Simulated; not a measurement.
# CH5GeNZn: results and run times by method

CH5GeNZn has 9 atoms, and is taken here as neutral and with spin multiplicity 1. A run at the r²SCAN-D4/def2-SVP level (116 basis functions) took 1.4 s, on 2 threads of an Intel Xeon 6975P-C (Granite Rapids). Every run below took under ten seconds.

Neighbour distances include: Ge–N 1.77 Å, Zn–C 2.04 Å, C–N 1.47 Å, Ge–H 1.74 Å. Single points, run with an electronic-structure code. Each one ran with 2 threads of an Intel Xeon 6975P-C (Granite Rapids).
- r²SCAN-D4 (def2-SVP, 116 functions; no search from other starts): 1.4 s; energy −3951.55965 hartree, HOMO–LUMO gap 3.51 eV
- HF (STO-3G, 51 functions): 2.5 s; energy −3902.91918 hartree

No ratio is drawn from the two times, since the runs differ in settings.

The r²SCAN-D4/def2-SVP run was launched with `dft run input.yaml --threads 2 --pin off --max-ram 4350MiB --events-out events.jsonl --progress --plain --runs-dir runs`.

Each time is the wall time of a single run on a shared host, where other jobs can slow it. The program was a development build of December 2026, and later builds may differ in speed. Unless noted, its times include a search for a lower state from other starts. Results belong to these settings; their convergence is not shown here.
